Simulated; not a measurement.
# What PBE and HSE06 cost for Ga36N36H2

The system is a slab of composition Ga36N36H2. A run at the HSE06-D3(BJ) level (74 atoms, 1×1×1 k mesh) finished in 2.6 min, on 8 threads of an Intel Xeon Platinum 8375C (Ice Lake). Every run below took under five minutes.

Cell: 74 atoms, edges of 9.567, 10.370 and 21.944 Å, angles of 90°. Single points, run with an electronic-structure code. Settings: a 1×1×1 k mesh; no spin polarisation.

| Method | Basis | Gap (eV) | Largest force (eV/Å) | Wall time | Hardware | Notes |
| --- | --- | --- | --- | --- | --- | --- |
| PBE | PAW, 420 eV | 0.74 | 2.421 | 6.0 s | 1 × NVIDIA H100 + 4 threads, AMD EPYC 7R13 (Zen 3) | also forces |
| RPBE | PAW, 420 eV | 0.76 | 2.291 | 5.3 s | 1 × NVIDIA H100 + 4 threads, AMD EPYC 7R13 (Zen 3) | also forces |
| r²SCAN | PAW, 500 eV | 1.01 | 2.845 | 5.6 s | 1 × NVIDIA H100 + 4 threads, AMD EPYC 7R13 (Zen 3) | also forces |
| HSE06-D3(BJ) | PAW, 420 eV | 1.80 | – | 2.6 min | 8 threads, Intel Xeon Platinum 8375C (Ice Lake) |  |
| HSE06-D3(BJ) | PAW, 420 eV | 1.80 | – | 15 s | 1 × NVIDIA H100 + 4 threads, AMD EPYC 7R13 (Zen 3) |  |

No ratio to PBE is drawn for r²SCAN, HSE06-D3(BJ) (CPU) or HSE06-D3(BJ) (GPU), since the runs differ in hardware or settings. The gap is 1.06 eV wider with HSE06-D3(BJ) (CPU) than with PBE. The forces show that the atoms are well away from equilibrium.

The HSE06-D3(BJ) (CPU) run was launched with `dft run input.yaml --threads 8 --pin off --max-ram 15360MiB --backend cpu --events-out ev --progress --plain --runs-dir out`.

Times are wall-clock times, each measured once on a shared host, where other jobs can slow it. Other jobs may have used the GPU too. The program was a development build of December 2026, and later builds may differ in speed. Gaps lie between the cell's highest filled and lowest empty level on the k mesh. The results hold for the settings shown, and need not be converged.
